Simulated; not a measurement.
# C4H5ClF2Si: results and run times by method

C4H5ClF2Si (SMILES FC1=CC[SiH](F)C1Cl) has 13 atoms, and is taken here as neutral and with spin multiplicity 1. A run at the CCSD(T)/def2-SVP level (145 basis functions) needed 36 s, on 4 threads of an Arm Neoverse V1. Every run below took under a minute.

Neighbour distances include: C–Cl 1.83 Å, Si–F 1.62 Å, Si–C 1.89 to 1.91 Å, C–F 1.34 Å. Single points, run with an electronic-structure code. Each one ran with 4 threads of an Arm Neoverse V1.

| Method | Basis | Energy (hartree) | Correlation energy (hartree) | Wall time | Notes |
| --- | --- | --- | --- | --- | --- |
| MP2 | def2-TZVPP (340 functions) | −1103.35575 | −1.44448 | 11 s | 16 frozen orbitals |
| CCSD(T) | def2-SVP (145 functions) | −1102.43270 | −1.21425 | 36 s | 16 frozen orbitals |

No cost ratio is given, since the runs differ in settings.

Another geometry was used too. Neighbour distances include: C–Cl 1.81 Å, Si–F 1.61 Å, Si–C 1.90 to 1.92 Å, C–F 1.35 Å. Single point, computed with an electronic-structure code. Settings: def2-SVP (145 functions); no search from other starts. r²SCAN-D4 took 2.5 s on 4 threads of an Arm Neoverse V1. Result: energy −1104.12086 hartree.

The CCSD(T)/def2-SVP run was launched with `dft run input.yaml --threads 4 --pin off --max-ram 7830MiB --events-out events.jsonl --progress --plain --runs-dir runs`.

Times are wall-clock times, each measured once on a host shared with other jobs, which makes it rough. The program was a development build of December 2026, and later builds may differ in speed. Unless noted, its times include a search for a lower state from other starts. Results belong to these settings; their convergence is not shown here.
